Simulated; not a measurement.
# CH7N2Sc: results and run times by method

CH7N2Sc has 11 atoms, and is taken here with a charge of +1 and with spin multiplicity 2. A run at the PBE0/def2-TZVPD level (222 basis functions) took 23 s, on 2 threads of an Arm Neoverse V1.

Neighbour distances: Sc–N 1.97 Å, Sc–C 2.21 Å, N–H 1.02 Å, C–H 1.11 Å. Single point, run with an electronic-structure code. Settings: def2-TZVPD (222 functions); unrestricted. PBE0 took 23 s on 2 threads of an Arm Neoverse V1. Result: energy −911.96775 hartree.

Another geometry was used too. Neighbour distances: Sc–N 1.89 to 2.17 Å, Sc–C 1.95 Å, N–H 0.89 to 1.19 Å, C–H 1.10 to 1.33 Å. The geometry need not be a minimum. Single point, run with an electronic-structure code. Settings: ANO-RCC-VTZP (247 functions); unrestricted. r²SCANh-D3(BJ) took 30 s on 4 threads of an Arm Neoverse V2. Result: energy −915.73488 hartree.

The PBE0/def2-TZVPD run was launched with `dft run input.yaml --threads 2 --pin off --max-ram 5220MiB --events-out events.jsonl --progress --plain --runs-dir runs`.

Times are wall-clock times, each measured once on a host shared with other jobs, which makes it rough. The program was a development build of December 2026, and later builds may differ in speed. Unless noted, its times include a search for a lower state from other starts. The results hold for the settings shown, and need not be converged.
